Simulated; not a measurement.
# C5H7FO: results and run times by method

C5H7FO (SMILES CC1=C(F)C(O)C1) has 14 atoms, and is taken here as neutral and with spin multiplicity 1. A run at the r²SCAN-D4/def2-SVP level (133 basis functions) finished in 0.54 s, on 4 threads of an AMD EPYC 9R45 (Zen 5). Every run below took under ten seconds.

Neighbour distances include: C–F 1.34 Å, C–O 1.40 Å, C–C 1.33 to 1.56 Å, O–H 0.96 Å. Single points, computed with an electronic-structure code. Hardware for each run: 4 threads of an AMD EPYC 9R45 (Zen 5).
- r²SCAN-D4 (def2-SVP, 133 functions; no search from other starts): 0.54 s; energy −369.27408 hartree
- HF (STO-3G, 42 functions): 0.10 s; energy −362.92084 hartree

No cost ratio is given, since the runs differ in settings.

The r²SCAN-D4/def2-SVP run was launched with `dft run input.yaml --threads 4 --pin off --max-ram 7830MiB --events-out events.jsonl --progress --plain --runs-dir runs`.

Each time is the wall time of a single run on a host shared with other jobs, which makes it rough. The times of the program are those of a development build of December 2026. Unless noted, its times include a search for a lower state from other starts. The results hold for the settings shown, and need not be converged.
